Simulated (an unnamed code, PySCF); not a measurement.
# C3H7: results and run times by method

C3H7 (SMILES C[CH-]C) has 10 atoms, and is taken here with a charge of −1 and with spin multiplicity 3, which need not be its ground state. A run at the CCSD(T)/def2-SVPD level (116 basis functions) needed 61 s in the unnamed code, on 2 threads of an Intel Xeon at 2.5 GHz (Skylake/Cascade Lake).

Neighbour distances: C–C 1.49 Å, C–H 1.09 to 1.11 Å. Single points, computed with the unnamed code. Settings: unrestricted. Each one ran with 2 threads of an Intel Xeon at 2.5 GHz (Skylake/Cascade Lake).

| Method | Basis | Energy (hartree) | Correlation energy (hartree) | Wall time | Notes |
| --- | --- | --- | --- | --- | --- |
| MP2 | def2-TZVPPD (230 functions) | −118.12631 | −0.52148 | 67 s | 3 frozen orbitals |
| CCSD(T) | def2-SVPD (116 functions) | −117.96826 | −0.51339 | 61 s | 3 frozen orbitals |

No cost ratio is given, since the runs differ in settings.

Another geometry was used too. Neighbour distances: C–C 1.48 Å, C–H 1.09 to 1.11 Å. Single point, computed with PySCF 2.14.0 (with in-house routines). Settings: ma-def2-TZVP (147 functions); unrestricted; density fitting. ωB97X-D3(BJ) result: energy −118.54149 hartree.

The highest filled level lies above zero in at least one run, where the extra charge is then held only by the finite basis.

The CCSD(T)/def2-SVPD run was launched with `dft run input.yaml --threads 2 --pin off --max-ram 4350MiB --events-out events.jsonl --progress --plain --runs-dir runs`.

Times are wall-clock times, each measured once on a shared host, where other jobs can slow it. The times of the unnamed code are those of a development build of December 2026. Unless noted, its times include a search for a lower state from other starts. Results belong to these settings; their convergence is not shown here.
